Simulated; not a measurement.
# What LDA and CCSD(T) cost for C6H18ClN3Si

C6H18ClN3Si (SMILES CN(C)[Si](Cl)(N(C)C)N(C)C) has 29 atoms, and is taken here as neutral and with spin multiplicity 1. A run at the CCSD(T)/def2-TZVPP level (615 basis functions) finished in 75 s, on one NVIDIA H100 GPU and 11 threads of an AMD EPYC 7R13 (Zen 3). Every run below took under five minutes.

Neighbour distances: Si–Cl 2.08 Å, Si–N 1.70 to 1.71 Å, C–N 1.44 to 1.45 Å, C–H 1.09 to 1.10 Å. Single points, run with an electronic-structure code. Each one ran with one NVIDIA H100 GPU and 11 threads of an AMD EPYC 7R13 (Zen 3).

| Method | Basis | Energy (hartree) | Correlation energy (hartree) | HOMO–LUMO gap (eV) | Dipole (D) | Wall time | Notes |
| --- | --- | --- | --- | --- | --- | --- | --- |
| LDA | def2-TZVPP (615 functions) | −1147.48121 | – | 4.61 | – | 1.9 s |  |
| BLYP-D4 | def2-TZVPP (615 functions) | −1153.56504 | – | 4.64 | – | 2.0 s |  |
| B97M-V | def2-TZVPP (615 functions) | −1153.51007 | – | 5.19 | – | 2.9 s |  |
| r²SCAN-D4 | def2-TZVPP (615 functions) | −1153.43081 | – | 5.59 | 2.05 | 2.5 s | also forces |
| HSE06-D4 | def2-TZVPP (615 functions) | −1152.94811 | – | 6.04 | – | 3.5 s |  |
| PBE0-D4 | def2-TZVPP (615 functions) | −1152.98796 | – | 6.81 | – | 2.2 s |  |
| ωB97X-V | def2-TZVPP (615 functions) | −1153.49806 | – | 10.94 | – | 2.9 s |  |
| PBE-QIDH | def2-TZVPP (615 functions) | −1152.74829 | – | – | – | 3.3 s | 19 frozen orbitals |
| MP2 | def2-QZVPP (1193 functions) | −1151.94024 | −2.14342 | – | – | 6.5 s | 19 frozen orbitals |
| RPA@PBE | def2-TZVPP (615 functions) | −1152.93597 | −3.30085 | – | – | 3.9 s | 19 frozen orbitals |
| CCSD(T) | def2-TZVPP (615 functions) | −1151.94804 | −2.19246 | – | – | 75 s | 19 frozen orbitals |

No ratio to LDA/def2-TZVPP is drawn for the higher levels, because of different settings or a GPU on a shared host.

The CCSD(T)/def2-TZVPP run was launched with `dft run in.yaml --threads 11 --pin off --events-out ev --progress --plain --max-ram 120832MiB --backend cuda --devices 0, --max-vram 75GiB`.

Each time is the wall time of a single run on a host shared with other jobs, which makes it rough. The program was a development build of December 2026, and later builds may differ in speed. Unless noted, its times include a search for a lower state from other starts. Results belong to these settings; their convergence is not shown here.
